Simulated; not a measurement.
GeSiNH6 at 4 levels of theory: results, times and hardware

GeSiNH6 (SMILES N[SiH][GeH3]) has 9 atoms, and is taken here as neutral and with spin multiplicity 2. A run at the CCSD(T)/def2-SVP level (94 basis functions) needed 16 s, on 2 threads of an Intel Xeon Platinum 8259CL (Cascade Lake). Every run below took under a minute.

Neighbour distances include: Ge–Si 2.40 Å, Si–N 1.76 Å, Ge–H 1.55 to 1.56 Å, Si–H 1.52 Å. Single points, run with an electronic-structure code. Settings: unrestricted. Hardware for each run: 2 threads of an Intel Xeon Platinum 8259CL (Cascade Lake).

Method   Basis                       Energy (hartree)  Correlation energy (hartree)  Wall time  Notes
MP2      def2-TZVPP (205 functions)  −2422.84840       −0.58614                      7.2 s      15 frozen orbitals
CCSD(T)  def2-SVP (94 functions)     −2422.36903       −0.54556                      16 s       15 frozen orbitals

No cost ratio is given, since the runs differ in settings.

Another geometry was used too. Neighbour distances include: Ge–Si 2.40 Å, Si–N 1.66 Å, Ge–H 1.53 Å, Si–H 1.48 Å. Single point, computed with an electronic-structure code. Settings: def2-TZVPD (188 functions); unrestricted; no search from other starts. PBE0 took 2.7 s on 2 threads of an Intel Xeon 6975P-C (Granite Rapids). Result: energy −2424.39455 hartree.

Another geometry was used too. Neighbour distances include: Ge–Si 2.33 Å, Si–N 1.72 Å, Ge–H 1.50 to 1.51 Å, Si–H 1.48 Å. Single point, computed with an electronic-structure code. Settings: def2-SVP (94 functions); unrestricted; no search from other starts. r²SCAN-D4 took 2.6 s on 2 threads of an Intel Xeon Platinum 8259CL (Cascade Lake). Result: energy −2424.36281 hartree.

The CCSD(T)/def2-SVP run was launched with:
    dft run input.yaml --threads 2 --pin off --max-ram 4350MiB --events-out events.jsonl --progress --plain --runs-dir runs

Each time is the wall time of a single run on a shared host, where other jobs can slow it. The program was a development build of December 2026, and later builds may differ in speed. Unless noted, its times include a search for a lower state from other starts. Results belong to these settings; their convergence is not shown here.
